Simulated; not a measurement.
SnHSF: results and run times by method

SnHSF has 4 atoms, and is taken here with a charge of +1 and with spin multiplicity 2. A run at the CCSD(T)/def2-TZVPP level (137 basis functions) finished in 20 s, on 4 threads of an AMD EPYC 9R45 (Zen 5). Every run below took under a minute.

Neighbour distances: Sn–S 2.43 Å, Sn–F 1.95 Å, S–H 1.35 Å. Single points, run with an electronic-structure code. Settings: unrestricted; core potential. Each one ran with 4 threads of an AMD EPYC 9R45 (Zen 5).

Method     Basis                       Energy (hartree)  Correlation energy (hartree)  Wall time  Notes
PBE-D4     def2-TZVPP (137 functions)  −712.47142        –                             1.8 s
r²SCAN-D4  def2-TZVPP (137 functions)  −712.74027        –                             3.1 s
B3LYP-D4   def2-TZVPP (137 functions)  −712.82306        –                             3.0 s
PBE0-D4    def2-TZVPP (137 functions)  −712.49780        –                             2.4 s
ωB97M-V    def2-TZVPP (137 functions)  −712.62814        –                             6.5 s
B2PLYP     def2-TZVPP (137 functions)  −712.33919        –                             4.6 s      10 frozen orbitals
MP2        def2-QZVPP (239 functions)  −711.68180        −0.94444                      12 s       10 frozen orbitals
CCSD(T)    def2-TZVPP (137 functions)  −711.44831        −0.73010                      20 s       10 frozen orbitals

No ratio to PBE-D4/def2-TZVPP is drawn for the higher levels, because of different settings or searches for a lower state.

The CCSD(T)/def2-TZVPP run was launched with:
    dft run in.yaml --threads 4 --pin off --events-out ev --progress --plain --max-ram 10444MiB

Each time is the wall time of a single run on a host shared with other jobs, which makes it rough. The times of the program are those of a development build of December 2026. Unless noted, its times include a search for a lower state from other starts. Results belong to these settings; their convergence is not shown here.
